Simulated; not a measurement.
# What HF and r²SCAN cost for C5H6FNO2

C5H6FNO2 (SMILES COCc1ncc(F)o1) has 15 atoms, and is taken here as neutral and with spin multiplicity 1. A run at the r²SCAN-D4/def2-SVP level (156 basis functions) finished in 2.6 s, on 4 threads of an Arm Neoverse V1.

Neighbour distances include: C–F 1.32 Å, C–O 1.34 to 1.41 Å, C–N 1.29 to 1.37 Å, C–C 1.36 to 1.50 Å. Single points, computed with an electronic-structure code. Each run used 4 threads of an Arm Neoverse V1.
- r²SCAN-D4 (def2-SVP, 156 functions; no search from other starts): 2.6 s; energy −498.50432 hartree
- HF (STO-3G, 51 functions): 0.26 s; energy −489.96086 hartree

No cost ratio is given, since the runs differ in settings.

The r²SCAN-D4/def2-SVP run was launched with `dft run input.yaml --threads 4 --pin off --max-ram 7830MiB --events-out events.jsonl --progress --plain --runs-dir runs`.

Each time is the wall time of a single run on a host shared with other jobs, which makes it rough. The times of the program are those of a development build of December 2026. Unless noted, its times include a search for a lower state from other starts. The results hold for the settings shown, and need not be converged.
